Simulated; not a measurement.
# How long does CCSD(T) take for C3H5NSe?

C3H5NSe (SMILES C=CN=C[SeH]) has 10 atoms, and is taken here as neutral and with spin multiplicity 1. A run at the CCSD(T)/def2-TZVPP level (242 basis functions) took 3.8 min, on 4 threads of an Arm Neoverse V1. Every run below took under five minutes.

Neighbour distances include: C–Se 1.92 Å, C–N 1.26 to 1.39 Å, C–C 1.33 Å, Se–H 1.47 Å. Single points, computed with an electronic-structure code. Hardware for each run: 4 threads of an Arm Neoverse V1.

| Method | Basis | Energy (hartree) | Correlation energy (hartree) | HOMO–LUMO gap (eV) | Dipole (D) | Wall time | Notes |
| --- | --- | --- | --- | --- | --- | --- | --- |
| PBE-D4 | def2-TZVPP (242 functions) | −2573.08156 | – | 3.81 | 0.96 | 2.8 s | also forces |
| r²SCAN-D4 | def2-TZVPP (242 functions) | −2573.53969 | – | 4.19 | 0.99 | 5.5 s | also forces |
| PBE0-D4 | def2-TZVPP (242 functions) | −2573.16405 | – | 5.88 | – | 3.6 s |  |
| ωB97M-V | def2-TZVPP (242 functions) | −2573.43867 | – | 10.14 | 1.09 | 13 s | also forces |
| ωB97X-V | def2-TZVPP (242 functions) | −2573.37124 | – | 10.33 | – | 8.5 s |  |
| B2PLYP | def2-TZVPP (242 functions) | −2573.12188 | – | – | – | 7.0 s | 13 frozen orbitals |
| MP2 | def2-QZVPP (467 functions) | −2572.17841 | −1.30540 | – | – | 30 s | 13 frozen orbitals |
| CCSD(T) | def2-TZVPP (242 functions) | −2571.84960 | −1.03163 | – | – | 3.8 min | 13 frozen orbitals |

With matching settings and hardware, r²SCAN-D4/def2-TZVPP took about 2.0 times as long as PBE-D4/def2-TZVPP, and ωB97M-V/def2-TZVPP about 4.7 times. No ratio to PBE-D4/def2-TZVPP is drawn for the other higher levels, since the runs differ in settings.

The CCSD(T)/def2-TZVPP run was launched with `dft run in.yaml --threads 4 --pin off --events-out ev --progress --plain --max-ram 10444MiB`.

Times are wall-clock times, each measured once on a shared host, where other jobs can slow it. The program was a development build of December 2026, and later builds may differ in speed. Unless noted, its times include a search for a lower state from other starts. The results hold for the settings shown, and need not be converged.
